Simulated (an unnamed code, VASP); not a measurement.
# KAuS2: results and run times by method

The system is a crystal of composition KAuS2. A relaxation of cell and atoms at the r²SCAN level (8 atoms, 4×4×8 k mesh) took 4.2 min in the unnamed code, on 2 threads of an Arm Neoverse N1, building on an earlier run.

Starting cell: 8 atoms, space group P4/mbm, edges of 7.423, 7.423 and 3.533 Å, angles of 90°, 24.33 Å³ per atom. Relaxation of cell and atoms, run with the unnamed code. Further output: DOS, Bader charges, populations and fields on a grid. Settings: plane waves to 500 eV with PAW; a 4×4×8 k mesh; no spin polarisation; started from an earlier run. r²SCAN took 4.2 min on 2 threads of an Arm Neoverse N1. Result: relaxed volume 24.84 Å³/atom, gap 1.28 eV.

Another cell: 8 atoms, space group P4/mbm, edges of 7.508, 7.508 and 3.574 Å, angles of 90°, 25.18 Å³ per atom. Single point with forces and stress, computed with VASP 6.6.1. Settings: plane waves to 520 eV with PAW (Au, K_sv, S); a 4×4×7 k mesh; no spin polarisation; PBE, with 1 MPI rank on an Intel Xeon 6975P-C (Granite Rapids). Result: gap 1.07 eV, pressure −1.0 GPa, largest force 0.567 eV/Å.

The forces show that the atoms are well away from equilibrium.

The r²SCAN run was launched with `dft run input.yaml --threads 2 --pin off --max-ram 2560MiB --backend cpu --events-out ev --progress --plain --runs-dir out`.

Times are wall-clock times, each measured once on a host shared with other jobs, which makes it rough. The unnamed code was a development build of December 2026, and later builds may differ in speed. Gaps are read on the k mesh, which can miss the band edges. Results belong to these settings; their convergence is not shown here.
